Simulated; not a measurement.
# The cost of calculations on Si4Cl2

Si4Cl2 has 6 atoms, and is taken here as neutral and with spin multiplicity 1. A run at the CCSD(T)/def2-TZVPP level (252 basis functions) needed 3.4 min, on 4 threads of an Arm Neoverse N1, building on an earlier run. Every run below took under five minutes.

Neighbour distances: Si–Cl 2.44 to 2.45 Å, Si–Si 2.37 to 2.64 Å. Single points, run with an electronic-structure code. Settings: no search from other starts. Each run used 4 threads of an Arm Neoverse N1.

| Method | Basis | Energy (hartree) | Correlation energy (hartree) | HOMO–LUMO gap (eV) | Wall time | Notes |
| --- | --- | --- | --- | --- | --- | --- |
| PBE-D4 | def2-TZVP (222 functions) | −2077.51892 | – | 1.98 | 5.5 s | started from an earlier run; also forces |
| r²SCAN-D4 | def2-TZVP (222 functions) | −2078.27762 | – | 2.20 | 10 s | started from an earlier run |
| HF | STO-3G (54 functions) | −2051.54593 | – | 9.15 | 0.35 s |  |
| B3LYP-D4 | def2-TZVP (222 functions) | −2078.55642 | – | 3.24 | 8.0 s | started from an earlier run |
| CAM-B3LYP-D4 | def2-TZVP (222 functions) | −2078.47145 | – | 5.61 | 9.0 s | started from an earlier run |
| PBE0-D4 | def2-TZVP (222 functions) | −2077.67332 | – | 3.53 | 8.5 s | started from an earlier run |
| B2PLYP | def2-SVPD (150 functions) | −2076.95450 | – | – | 8.0 s | 30 frozen orbitals |
| MP2 | def2-TZVP (222 functions) | −2075.54901 | −0.80560 | – | 7.0 s | 30 frozen orbitals; started from an earlier run |
| RPA@PBE | def2-TZVP (222 functions) | −2076.01360 | −1.35416 | – | 9.5 s | 30 frozen orbitals; started from an earlier run |
| CCSD(T) | def2-TZVPP (252 functions) | −2075.66728 | −0.92339 | – | 3.4 min | 30 frozen orbitals; started from an earlier run |

No ratio to PBE-D4/def2-TZVP is drawn for the higher levels, since the runs differ in settings.

The CCSD(T)/def2-TZVPP run was launched with `dft run in.yaml --threads 4 --pin off --events-out ev --progress --plain --max-ram 4787MiB`.

Each time is the wall time of a single run on a shared host, where other jobs can slow it. The program was a development build of December 2026, and later builds may differ in speed. Results belong to these settings; their convergence is not shown here.
